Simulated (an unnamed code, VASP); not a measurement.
# Timings for MoS2: r²SCAN

The system is a crystal of composition MoS2. A relaxation of cell and atoms at the r²SCAN+rVV10 level (6 atoms, 6×6×6 k mesh) finished in 1.8 min in the unnamed code, on 2 threads of an AMD EPYC 7R13 (Zen 3).

Starting cell: 6 atoms, space group I-42d, edges of 6.111 Å, angles of 130°, 130° and 73.4°, 21.79 Å³ per atom. Relaxation of cell and atoms, run with the unnamed code. Settings: plane waves to 500 eV with PAW; a 6×6×6 k mesh; no spin polarisation. r²SCAN+rVV10 took 1.8 min on 2 threads of an AMD EPYC 7R13 (Zen 3). Result: relaxed volume 22.84 Å³/atom, gap 0.05 eV.

The cell is the same as at the start above. Single point with forces and stress, run with VASP 6.6.1. Settings: plane waves to 520 eV with PAW (Mo_sv, S); a 6×6×6 k mesh; no spin polarisation; PBEsol, with 1 MPI rank on an Intel Xeon Platinum 8488C (Sapphire Rapids). Result: no gap, pressure 0.0 GPa.

The r²SCAN+rVV10 run was launched with `dft run input.yaml --threads 2 --pin off --max-ram 29491MiB --backend cpu --events-out ev --progress --plain --runs-dir out`.

Times are wall-clock times, each measured once on a shared host, where other jobs can slow it. The unnamed code was a development build of December 2026, and later builds may differ in speed. Gaps are read on the k mesh, which can miss the band edges. The results hold for the settings shown, and need not be converged.
